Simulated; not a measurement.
How long does r²SCAN take for CHMg2Te?

CHMg2Te (SMILES [Mg][Te]1[C][MgH]1) has 5 atoms, and is taken here as neutral and with spin multiplicity 2. A run at the r²SCAN-D4/def2-SVP level (81 basis functions) finished in 3.9 s, on 1 thread of an Intel Xeon 6975P-C (Granite Rapids). Every run below took under ten seconds.

Neighbour distances: Mg–Te 2.66 to 3.06 Å, C–Te 2.01 Å, Mg–C 2.10 Å, Mg–H 1.70 Å. Single points, computed with an electronic-structure code. Settings: unrestricted. Hardware for each run: 1 thread of an Intel Xeon 6975P-C (Granite Rapids).

Method     Basis                    Energy (hartree)  Wall time  Notes
r²SCAN-D4  def2-SVP (81 functions)  −706.60432        3.9 s      no search from other starts; core potential
HF         STO-3G (51 functions)    −6979.20481       2.4 s

No cost ratio is given, since the runs differ in settings. ⟨S²⟩ of the unrestricted determinant reaches 1.75, against 0.75 for a pure spin state.

The r²SCAN-D4/def2-SVP run was launched with:
    dft run input.yaml --threads 1 --pin off --max-ram 2610MiB --events-out events.jsonl --progress --plain --runs-dir runs

Times are wall-clock times, each measured once on a shared host, where other jobs can slow it. The program was a development build of December 2026, and later builds may differ in speed. Unless noted, its times include a search for a lower state from other starts. Results belong to these settings; their convergence is not shown here.
